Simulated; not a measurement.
# Mg3CdS2 at 2 levels of theory: results, times and hardware

The system is a crystal of composition Mg3CdS2. A run at the r²SCAN level (12 atoms, 12×12×2 k mesh) needed 39 s, on 1 thread of an Intel Xeon 6975P-C (Granite Rapids). Every run below took under a minute.

Cell: 12 atoms, space group P6_3/mmc, edges of 3.621, 3.621 and 21.553 Å, angles of 90°, 90° and 120°, 20.39 Å³ per atom. Single points with forces and stress, run with an electronic-structure code. Settings: no spin polarisation. Each one ran with 1 thread of an Intel Xeon 6975P-C (Granite Rapids).

| Method | Basis | k mesh | Gap (eV) | Pressure (GPa) | Largest force (eV/Å) | Wall time |
| --- | --- | --- | --- | --- | --- | --- |
| PBE | PAW, 420 eV | 6×6×1 | 0.02 | 0.2 | 0.033 | 3.8 s |
| r²SCAN | PAW, 500 eV | 12×12×2 | none | −1.1 | 0.047 | 39 s |

No ratio is drawn from the two times, since the runs differ in settings.

The r²SCAN run was launched with `dft run input.yaml --threads 1 --pin off --max-ram 2560MiB --backend cpu --events-out ev --progress --plain --runs-dir out`.

Times are wall-clock times, each measured once on a host shared with other jobs, which makes it rough. The times of the program are those of a development build of December 2026. Gaps are read on the k mesh, which can miss the band edges. Results belong to these settings; their convergence is not shown here.
